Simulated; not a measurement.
# Timings for C10H5F3O3W: PBE, CCSD(T) and more

C10H5F3O3W has 22 atoms, and is taken here as neutral and with spin multiplicity 1. A run at the CCSD(T)/def2-SVP level (281 basis functions) took 36 s, on one NVIDIA H100 GPU and 2 threads of an AMD EPYC 7R13 (Zen 3), building on an earlier run. Every run below took under a minute.

Neighbour distances include: W–C 1.99 to 2.39 Å, C–F 1.35 to 1.36 Å, C–O 1.17 Å, C–C 1.43 to 1.51 Å. Single points, computed with an electronic-structure code. Settings: no search from other starts; core potential. Each one ran with one NVIDIA H100 GPU and 2 threads of an AMD EPYC 7R13 (Zen 3).

| Method | Basis | Energy (hartree) | Correlation energy (hartree) | HOMO–LUMO gap (eV) | Dipole (D) | Wall time | Notes |
| --- | --- | --- | --- | --- | --- | --- | --- |
| PBE-D4 | def2-TZVP (566 functions) | −975.97463 | – | 2.66 | 5.37 | 6.0 s | density fitting; started from an earlier run; also forces |
| r²SCAN-D4 | def2-TZVP (566 functions) | −976.48434 | – | 2.89 | – | 3.7 s | density fitting; started from an earlier run |
| LC-ωPBE | def2-TZVP (566 functions) | −976.25470 | – | 8.19 | – | 4.7 s | density fitting; started from an earlier run |
| PBE0-D3(BJ)-ATM | def2-TZVPP (622 functions) | −975.90790 | – | – | – | 4.9 s | density fitting |
| r²SCAN0-D4 | def2-TZVP (566 functions) | −976.27588 | – | 4.40 | – | 4.8 s | density fitting; started from an earlier run |
| PBE-QIDH | def2-TZVP (566 functions) | −975.63336 | – | – | – | 4.5 s | 16 frozen orbitals; density fitting; started from an earlier run |
| MP2 | def2-TZVP (566 functions) | −974.78864 | −3.48761 | – | – | 6.0 s | 16 frozen orbitals; started from an earlier run |
| RPA@PBE | def2-TZVP (566 functions) | −976.18309 | −5.09101 | – | – | 12 s | 16 frozen orbitals; started from an earlier run |
| CCSD(T) | def2-SVP (281 functions) | −973.10812 | −2.90554 | – | – | 36 s | 16 frozen orbitals; started from an earlier run |

No ratio to PBE-D4/def2-TZVP is drawn for the higher levels, since the runs differ in settings. A busy host probably lengthened the run of RPA@PBE/def2-TZVP.

The CCSD(T)/def2-SVP run was launched with `dft run in.yaml --threads 2 --pin off --events-out ev --progress --plain --max-ram 22528MiB --backend cuda --devices 0, --max-vram 18GiB`.

Each time is the wall time of a single run on a shared host, where other jobs can slow it. Other jobs may have used the GPU too. The times of the program are those of a development build of December 2026. The results hold for the settings shown, and need not be converged.
